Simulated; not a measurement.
C2H3F2NSi: results and run times by method

C2H3F2NSi has 9 atoms, and is taken here as neutral and with spin multiplicity 1. A geometry optimisation at the CAM-B3LYP-D4/def2-SVP level (103 basis functions) took 42 s, on 2 threads of an AMD EPYC 7R13 (Zen 3). Every run below took under a minute.

Neighbour distances at the start include: Si–F 1.62 Å, Si–C 1.71 Å, C–F 1.40 Å, C–N 1.26 Å. Geometry optimisations, computed with an electronic-structure code. Settings: def2-SVP (103 functions).

Method        Energy (hartree)  Dipole (D)  Wall time  Hardware
PBE-D4        −621.07308        0.96        11 s       4 threads, Intel Xeon 6975P-C (Granite Rapids)
CAM-B3LYP-D4  −621.44980        0.95        42 s       2 threads, AMD EPYC 7R13 (Zen 3)

No cost ratio is given, since the runs differ in hardware and settings.

The CAM-B3LYP-D4 run was launched with:
    dft run input.yaml --threads 2 --pin off --max-ram 3072MiB --backend cpu --events-out ev --progress --plain --runs-dir out

Each time is the wall time of a single run on a host shared with other jobs, which makes it rough. The program was a development build of December 2026, and later builds may differ in speed. Unless noted, its times include a search for a lower state from other starts. Results belong to these settings; their convergence is not shown here.
